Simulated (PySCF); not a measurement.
# C13H9NO: results and run times by method

C13H9NO (SMILES Oc1cccc2ccc3cccnc3c12) has 24 atoms, and is taken here as neutral and with spin multiplicity 1. An NMR calculation at the B3LYP/pcSseg-1 level (300 basis functions) finished in 3.5 min in PySCF, on 1 thread of an Intel Xeon Platinum 8259CL (Cascade Lake). Every run below took under ten minutes.

Neighbour distances include: C–O 1.34 Å, C–N 1.31 to 1.35 Å, C–C 1.35 to 1.44 Å, O–H 0.99 Å. NMR calculations, computed with PySCF 2.14.0 (with in-house routines). Settings: pcSseg-1 (300 functions); density fitting. Hardware for each run: 1 thread of an Intel Xeon Platinum 8259CL (Cascade Lake).

| Method | Mean C shielding (ppm) | Mean H shielding (ppm) | HOMO–LUMO gap (eV) | Wall time | Notes |
| --- | --- | --- | --- | --- | --- |
| PBE | 48.6 | 22.94 | 2.59 | 5.3 min |  |
| B3LYP | 44.7 | 23.12 | 3.90 | 3.5 min |  |
| PBE0 | 50.6 | 22.87 | 4.24 | 4.0 min | also fields on a grid |

No ratio to PBE is drawn for B3LYP or PBE0, because of different settings or possibly different loads on the hosts. A busy host probably lengthened the runs of PBE, B3LYP and PBE0.

Times are wall-clock times, each measured once on a host shared with other jobs, which makes it rough. Results belong to these settings; their convergence is not shown here.
